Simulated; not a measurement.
GeH5O4Cl at 2 levels of theory: results, times and hardware

GeH5O4Cl has 11 atoms, and is taken here as neutral and with spin multiplicity 1. A geometry optimisation at the PBE0-D4/def2-SVP level (131 basis functions) took 24 s, on 4 threads of an Intel Xeon Platinum 8488C (Sapphire Rapids). Every run below took under a minute.

Neighbour distances at the start: Ge–Cl 2.20 Å, Ge–O 1.74 to 1.76 Å, O–H 0.97 to 0.98 Å. No bond of normal length joins GeH3O3Cl and H2O, which come within 1.90 Å. Geometry optimisation, run with an electronic-structure code. Settings: def2-SVP (131 functions). PBE0-D4 took 24 s on 4 threads of an Intel Xeon Platinum 8488C (Sapphire Rapids). Result: energy −2839.87853 hartree, dipole 1.21 D.

Neighbour distances at the start: Ge–Cl 2.21 Å, Ge–O 1.77 to 1.79 Å, O–H 0.98 to 0.99 Å. No bond of normal length joins GeH3O3Cl and H2O, which come within 2.06 Å. Geometry optimisation, run with an electronic-structure code. Settings: def2-SVP (131 functions). PBE took 14 s on 4 threads of an Arm Neoverse V2. Result: energy −2839.77047 hartree, dipole 1.67 D.

The PBE0-D4 run was launched with:
    dft run input.yaml --threads 4 --pin off --max-ram 5120MiB --backend cpu --events-out ev --progress --plain --runs-dir out

Each time is the wall time of a single run on a host shared with other jobs, which makes it rough. The times of the program are those of a development build of December 2026. Unless noted, its times include a search for a lower state from other starts. Results belong to these settings; their convergence is not shown here.
